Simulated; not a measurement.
# Timings for C5H8OSi: r²SCAN, CCSD(T) and more

C5H8OSi (SMILES CC1=C[SiH](O)C=C1) has 15 atoms, and is taken here as neutral and with spin multiplicity 1. A run at the CCSD(T)/def2-SVP level (142 basis functions) took 35 s, on 2 threads of an Intel Xeon at 2.7 GHz. Every run below took under a minute.

Neighbour distances include: Si–O 1.67 Å, Si–C 1.87 to 1.88 Å, C–C 1.35 to 1.50 Å, Si–H 1.49 Å. Single points, computed with an electronic-structure code. Each run used 2 threads of an Intel Xeon at 2.7 GHz.

| Method | Basis | Energy (hartree) | Correlation energy (hartree) | Wall time | Notes |
| --- | --- | --- | --- | --- | --- |
| MP2 | def2-TZVPP (340 functions) | −559.09563 | −1.16129 | 18 s | 11 frozen orbitals |
| CCSD(T) | def2-SVP (142 functions) | −558.55607 | −1.03804 | 35 s | 11 frozen orbitals |

No ratio is drawn from the two times, since the runs differ in settings.

Another geometry was used too. Neighbour distances include: Si–O 1.63 Å, Si–C 1.89 Å, C–C 1.34 to 1.49 Å, Si–H 1.45 Å. Single point, computed with an electronic-structure code. Settings: def2-SVP (142 functions); no search from other starts. r²SCAN-D4 took 3.3 s on 2 threads of an Intel Xeon at 2.7 GHz. Result: energy −559.59825 hartree, HOMO–LUMO gap 3.36 eV.

The CCSD(T)/def2-SVP run was launched with `dft run input.yaml --threads 2 --pin off --max-ram 5220MiB --events-out events.jsonl --progress --plain --runs-dir runs`.

Each time is the wall time of a single run on a shared host, where other jobs can slow it. The program was a development build of December 2026, and later builds may differ in speed. Unless noted, its times include a search for a lower state from other starts. Results belong to these settings; their convergence is not shown here.
